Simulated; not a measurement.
# C2H6BBe: results and run times by method

C2H6BBe has 10 atoms, and is taken here as neutral and with spin multiplicity 2. A run at the CCSD(T)/def2-SVP level (81 basis functions) finished in 18 s, on 1 thread of an Arm Neoverse V1. Every run below took under a minute.

Neighbour distances include: B–C 1.52 Å, Be–C 1.94 Å, Be–B 1.98 Å, C–H 1.09 to 1.10 Å. Single points, computed with an electronic-structure code. Settings: unrestricted. Each run used 1 thread of an Arm Neoverse V1.

| Method | Basis | Energy (hartree) | Correlation energy (hartree) | Wall time | Notes |
| --- | --- | --- | --- | --- | --- |
| MP2 | def2-TZVPP (196 functions) | −119.03291 | −0.50656 | 13 s | 3 frozen orbitals |
| CCSD(T) | def2-SVP (81 functions) | −118.84795 | −0.45605 | 18 s | 3 frozen orbitals |

No ratio is drawn from the two times, since the runs differ in settings.

Another geometry was used too. Neighbour distances include: B–C 1.51 Å, Be–C 1.92 Å, Be–B 1.99 Å, C–H 1.08 to 1.09 Å. Single point, computed with an electronic-structure code. Settings: def2-SVP (81 functions); unrestricted; no search from other starts. r²SCAN-D4 took 3.6 s on 1 thread of an Arm Neoverse V1. Result: energy −119.16967 hartree.

The CCSD(T)/def2-SVP run was launched with `dft run input.yaml --threads 1 --pin off --max-ram 2610MiB --events-out events.jsonl --progress --plain --runs-dir runs`.

Each time is the wall time of a single run on a shared host, where other jobs can slow it. The times of the program are those of a development build of December 2026. Unless noted, its times include a search for a lower state from other starts. The results hold for the settings shown, and need not be converged.
